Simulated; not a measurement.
# EuAuP: results and run times by method

The system is a crystal of composition EuAuP. A relaxation of cell and atoms at the r²SCAN level (6 atoms, 9×9×4 k mesh) needed 61 s, on 8 threads of an Intel Xeon Platinum 8259CL (Cascade Lake). Every run below took under five minutes.

Starting cell: 6 atoms, space group P6_3/mmc, edges of 4.327, 4.327 and 8.285 Å, angles of 90°, 90° and 120°, 22.39 Å³ per atom. Relaxations of cell and atoms, computed with an electronic-structure code. Further output: populations. Settings: a 9×9×4 k mesh; spin-polarised.

| Method | Basis | Relaxed volume (Å³/atom) | Gap (eV) | Net moment (μB) | Wall time | Hardware | Notes |
| --- | --- | --- | --- | --- | --- | --- | --- |
| PBE | PAW, 420 eV | 22.27 | none | 13.99 | 34 s | 8 threads, Arm Neoverse V1 | also fields on a grid |
| PBEsol | PAW, 420 eV | 21.05 | none | 14.01 | 39 s | 8 threads, Arm Neoverse V1 |  |
| r²SCAN | PAW, 500 eV | 22.03 | none | 14.03 | 61 s | 8 threads, Intel Xeon Platinum 8259CL (Cascade Lake) |  |

No ratio to PBE is drawn for r²SCAN, since the runs differ in hardware and settings.

The r²SCAN run was launched with `dft run input.yaml --threads 8 --pin off --max-ram 14336MiB --backend cpu --events-out ev --progress --plain --runs-dir out`.

Times are wall-clock times, each measured once on a host shared with other jobs, which makes it rough. The program was a development build of December 2026, and later builds may differ in speed. Some runs may not have reached the lowest state. Results belong to these settings; their convergence is not shown here.
